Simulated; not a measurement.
# C3H7ClGe at 3 levels of theory: results, times and hardware

C3H7ClGe (SMILES ClC1C[CH]1[GeH3]) has 12 atoms, and is taken here as neutral and with spin multiplicity 1. A run at the CCSD(T)/def2-SVP level (127 basis functions) needed 13 s, on 2 threads of an Intel Xeon 6975P-C (Granite Rapids). Every run below took under a minute.

Neighbour distances include: Ge–C 1.95 Å, C–Cl 1.77 Å, C–C 1.49 to 1.52 Å, Ge–H 1.54 Å. Single points, run with an electronic-structure code. Hardware for each run: 2 threads of an Intel Xeon 6975P-C (Granite Rapids).
- MP2 (def2-TZVPP, 281 functions; 17 frozen orbitals): 8.1 s; energy −2653.51231 hartree, correlation energy −0.95816 hartree
- CCSD(T) (def2-SVP, 127 functions; 17 frozen orbitals): 13 s; energy −2652.86446 hartree, correlation energy −0.85981 hartree

No ratio is drawn from the two times, since the runs differ in settings.

Another geometry was used too. Neighbour distances include: Ge–C 1.95 Å, C–Cl 1.76 Å, C–C 1.49 to 1.51 Å, Ge–H 1.49 Å. Single point, run with an electronic-structure code. Settings: def2-SVP (127 functions); no search from other starts. r²SCAN-D4 took 2.0 s on 2 threads of an Intel Xeon 6975P-C (Granite Rapids). Result: energy −2655.08988 hartree, HOMO–LUMO gap 6.78 eV.

The CCSD(T)/def2-SVP run was launched with `dft run input.yaml --threads 2 --pin off --max-ram 5220MiB --events-out events.jsonl --progress --plain --runs-dir runs`.

Times are wall-clock times, each measured once on a host shared with other jobs, which makes it rough. The program was a development build of December 2026, and later builds may differ in speed. Unless noted, its times include a search for a lower state from other starts. The results hold for the settings shown, and need not be converged.
